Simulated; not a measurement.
C2H6FSc: results and run times by method

C2H6FSc (SMILES [CH3][Sc]([CH3])[F]) has 10 atoms, and is taken here as neutral and with spin multiplicity 3, which need not be its ground state. A run at the PBE0/def2-TZVPD level (216 basis functions) took 21 s, on 2 threads of an Arm Neoverse V1. Every run below took under a minute.

Neighbour distances: Sc–F 1.82 Å, Sc–C 2.18 Å, C–H 1.11 Å. Single point, computed with an electronic-structure code. Settings: def2-TZVPD (216 functions); unrestricted. PBE0 took 21 s on 2 threads of an Arm Neoverse V1. Result: energy −940.01428 hartree.

Another geometry was used too. Neighbour distances: Sc–F 1.83 Å, Sc–C 2.32 Å, C–H 1.10 to 1.11 Å. Single point, computed with an electronic-structure code. Settings: def2-SVP (103 functions); unrestricted; no search from other starts. r²SCAN-D4 took 6.3 s on 2 threads of an Arm Neoverse V1. Result: energy −939.98023 hartree.

The PBE0/def2-TZVPD run was launched with:
    dft run input.yaml --threads 2 --pin off --max-ram 5220MiB --events-out events.jsonl --progress --plain --runs-dir runs

Each time is the wall time of a single run on a shared host, where other jobs can slow it. The program was a development build of December 2026, and later builds may differ in speed. Unless noted, its times include a search for a lower state from other starts. Results belong to these settings; their convergence is not shown here.
